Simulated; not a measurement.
# GeSi3O8: results and run times by method

The system is a periodic cell of composition GeSi3O8. A run at the r²SCAN level (72 atoms, 1×1×1 shifted k mesh) took 9.4 s, on one NVIDIA H100 GPU and 2 threads of an AMD EPYC 7R13 (Zen 3).

Cell: 72 atoms, space group P1, edges of 9.923, 9.905 and 10.963 Å, angles of 90°, 90° and 120°, 12.96 Å³ per atom. Single point with forces, populations, fields on a grid and analysis of states, computed with an electronic-structure code. Settings: plane waves to 500 eV with PAW; a 1×1×1 shifted k mesh; no spin polarisation; symmetry off. r²SCAN took 9.4 s on one NVIDIA H100 GPU and 2 threads of an AMD EPYC 7R13 (Zen 3). Result: gap 6.24 eV, largest force 0.238 eV/Å.

Starting cell: 72 atoms, space group P1, edges of 9.922, 9.922 and 11.009 Å, angles of 90°, 90° and 120°, 13.04 Å³ per atom. Relaxation of the atoms and part of the cell, run with an electronic-structure code. Further output: populations and fields on a grid. Settings: plane waves to 420 eV with PAW; a 1×1×1 shifted k mesh; no spin polarisation; symmetry off. PBEsol took 17 s on one NVIDIA H100 GPU and 2 threads of an AMD EPYC 7R13 (Zen 3). Result: relaxed volume 12.96 Å³/atom, gap 5.45 eV.

The r²SCAN run was launched with `dft run in.yaml --threads 2 --pin off --max-ram 20900MiB --runs-dir r --events-out ev --progress --plain --backend cuda --devices 0, --max-vram 18GiB`.

Times are wall-clock times, each measured once on a host shared with other jobs, which makes it rough. Other jobs may have used the GPU too. The times of the program are those of a development build of December 2026. Gaps are read on the k mesh, which can miss the band edges. The 1×1×1 mesh is coarse, and a denser one would cost more. Results belong to these settings; their convergence is not shown here.
